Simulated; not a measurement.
# Timings for C5H5BBrN: r²SCAN, CCSD(T) and more

C5H5BBrN (SMILES Bc1ccnc(Br)c1) has 13 atoms, and is taken here as neutral and with spin multiplicity 1. A run at the CCSD(T)/def2-SVP level (155 basis functions) finished in 2.8 min, on 2 threads of an Intel Xeon at 2.5 GHz (Skylake/Cascade Lake). Every run below took under five minutes.

Neighbour distances include: C–Br 1.92 Å, C–N 1.32 to 1.35 Å, C–C 1.40 to 1.42 Å, B–C 1.55 Å. Single points, run with an electronic-structure code. Each run used 2 threads of an Intel Xeon at 2.5 GHz (Skylake/Cascade Lake).

| Method | Basis | Energy (hartree) | Correlation energy (hartree) | Wall time | Notes |
| --- | --- | --- | --- | --- | --- |
| MP2 | def2-TZVPP (335 functions) | −2845.22038 | −1.35055 | 64 s | 16 frozen orbitals |
| CCSD(T) | def2-SVP (155 functions) | −2844.45632 | −1.20085 | 2.8 min | 16 frozen orbitals |

No cost ratio is given, since the runs differ in settings.

Another geometry was used too. Neighbour distances include: C–Br 1.90 Å, C–N 1.31 to 1.32 Å, C–C 1.38 to 1.40 Å, B–C 1.56 Å. Single point, run with an electronic-structure code. Settings: def2-SVP (155 functions); no search from other starts. r²SCAN-D4 took 7.2 s on 2 threads of an Intel Xeon at 2.5 GHz (Skylake/Cascade Lake). Result: energy −2846.58960 hartree, HOMO–LUMO gap 3.19 eV.

The CCSD(T)/def2-SVP run was launched with `dft run input.yaml --threads 2 --pin off --max-ram 5220MiB --events-out events.jsonl --progress --plain --runs-dir runs`.

Each time is the wall time of a single run on a host shared with other jobs, which makes it rough. The program was a development build of December 2026, and later builds may differ in speed. Unless noted, its times include a search for a lower state from other starts. Results belong to these settings; their convergence is not shown here.
